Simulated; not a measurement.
# CMgO2S at 2 levels of theory: results, times and hardware

CMgO2S (SMILES [Mg][S].[O][C][O]) has 5 atoms, and is taken here as neutral and with spin multiplicity 3, which need not be its ground state. A run at the CCSD(T)/def2-TZVP level (162 basis functions) took 5.7 min, on 2 threads of an Arm Neoverse V1. Every run below took under ten minutes.

Neighbour distances: Mg–S 2.40 Å, C–O 1.16 to 1.17 Å. No bond of normal length joins CO2 and MgS, which come within 2.67 Å. Single points, run with an electronic-structure code. Settings: unrestricted. Each run used 2 threads of an Arm Neoverse V1.
- PBE0 (def2-TZVPD, 198 functions; also forces): 48 s; energy −786.47749 hartree, dipole 2.97 D
- CCSD(T) (def2-TZVP, 162 functions; 9 frozen orbitals): 5.7 min; energy −785.85157 hartree, correlation energy −0.97489 hartree

No cost ratio is given, since the runs differ in settings.

The CCSD(T)/def2-TZVP run was launched with `dft run input.yaml --threads 2 --pin off --max-ram 4350MiB --events-out events.jsonl --progress --plain --runs-dir runs`.

Each time is the wall time of a single run on a shared host, where other jobs can slow it. The times of the program are those of a development build of December 2026. Unless noted, its times include a search for a lower state from other starts. Results belong to these settings; their convergence is not shown here.
